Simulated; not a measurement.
# The cost of calculations on C8H14In2

C8H14In2 has 24 atoms, and is taken here with a charge of +1 and with spin multiplicity 2. A run at the PBE0-D4/def2-TZVP level (432 basis functions) finished in 5.5 s, on one NVIDIA H100 GPU and 2 threads of an AMD EPYC 7R13 (Zen 3). Every run below took under ten seconds.

Neighbour distances: In–In 3.28 Å, In–C 2.17 to 2.35 Å, C–C 1.24 Å, C–H 1.08 to 1.11 Å. Single points, computed with an electronic-structure code. Settings: def2-TZVP (432 functions); unrestricted; no search from other starts; density fitting; core potential. Each one ran with one NVIDIA H100 GPU and 2 threads of an AMD EPYC 7R13 (Zen 3).

| Method | Energy (hartree) | Wall time | Notes |
| --- | --- | --- | --- |
| BLYP-D4 | −693.04307 | 3.4 s | started from an earlier run |
| PBE-D4 | −692.82547 | 3.8 s | started from an earlier run |
| PBE0-D4 | −692.84072 | 5.5 s |  |

No ratio to PBE-D4 is drawn for PBE0-D4, since the runs differ in settings.

The PBE0-D4 run was launched with `dft run in.yaml --threads 2 --pin off --events-out ev --progress --plain --max-ram 22528MiB --backend cuda --devices 0, --max-vram 18GiB`.

Times are wall-clock times, each measured once on a host shared with other jobs, which makes it rough. Other jobs may have used the GPU too. The times of the program are those of a development build of December 2026. Results belong to these settings; their convergence is not shown here.
